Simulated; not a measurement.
# Timings for C4H16N4Ti: BLYP, CCSD(T) and more

C4H16N4Ti (SMILES C[NH][Ti]([NH]C)([NH]C)[NH]C) has 25 atoms, and is taken here as neutral and with spin multiplicity 1. A run at the CCSD(T)/def2-TZVPP level (536 basis functions) needed 1.7 min, on one NVIDIA H100 GPU and 4 threads of an AMD EPYC 7R13 (Zen 3). Every run below took under five minutes.

Neighbour distances: Ti–N 1.90 Å, C–N 1.44 Å, N–H 1.01 Å, C–H 1.09 to 1.10 Å. Single points, run with an electronic-structure code. Each one ran with one NVIDIA H100 GPU and 4 threads of an AMD EPYC 7R13 (Zen 3).

| Method | Basis | Energy (hartree) | Correlation energy (hartree) | HOMO–LUMO gap (eV) | Wall time | Notes |
| --- | --- | --- | --- | --- | --- | --- |
| BLYP-D4 | def2-TZVPP (536 functions) | −1230.70384 | – | 3.53 | 2.3 s |  |
| revPBE-D4 | def2-TZVPP (536 functions) | −1230.64018 | – | 3.56 | 2.4 s |  |
| B97M-V | def2-TZVPP (536 functions) | −1230.53973 | – | 3.95 | 4.0 s |  |
| r²SCAN-D4 | def2-TZVPP (536 functions) | −1230.54589 | – | 3.90 | 2.9 s | also forces |
| HSE06-D4 | def2-TZVPP (536 functions) | −1230.10983 | – | 5.02 | 4.3 s |  |
| PBE0-D4 | def2-TZVPP (536 functions) | −1230.14077 | – | 5.80 | 2.2 s |  |
| ωB97X-V | def2-TZVPP (536 functions) | −1230.53519 | – | 10.23 | 5.5 s |  |
| B2PLYP | def2-TZVPP (536 functions) | −1230.29271 | – | – | 4.1 s | 13 frozen orbitals |
| MP2 | def2-QZVPP (1029 functions) | −1229.39287 | −2.15197 | – | 8.0 s | 13 frozen orbitals |
| RPA@PBE | def2-TZVPP (536 functions) | −1230.31061 | −3.25444 | – | 4.1 s | 13 frozen orbitals |
| CCSD(T) | def2-TZVPP (536 functions) | −1229.38231 | −2.17471 | – | 1.7 min | 13 frozen orbitals |

No ratio to BLYP-D4/def2-TZVPP is drawn for the higher levels, because of different settings or a GPU on a shared host.

The CCSD(T)/def2-TZVPP run was launched with `dft run in.yaml --threads 4 --pin off --events-out ev --progress --plain --max-ram 46080MiB --backend cuda --devices 0, --max-vram 37GiB`.

Each time is the wall time of a single run on a shared host, where other jobs can slow it. Other jobs may have used the GPU too. The program was a development build of December 2026, and later builds may differ in speed. Unless noted, its times include a search for a lower state from other starts. Results belong to these settings; their convergence is not shown here.
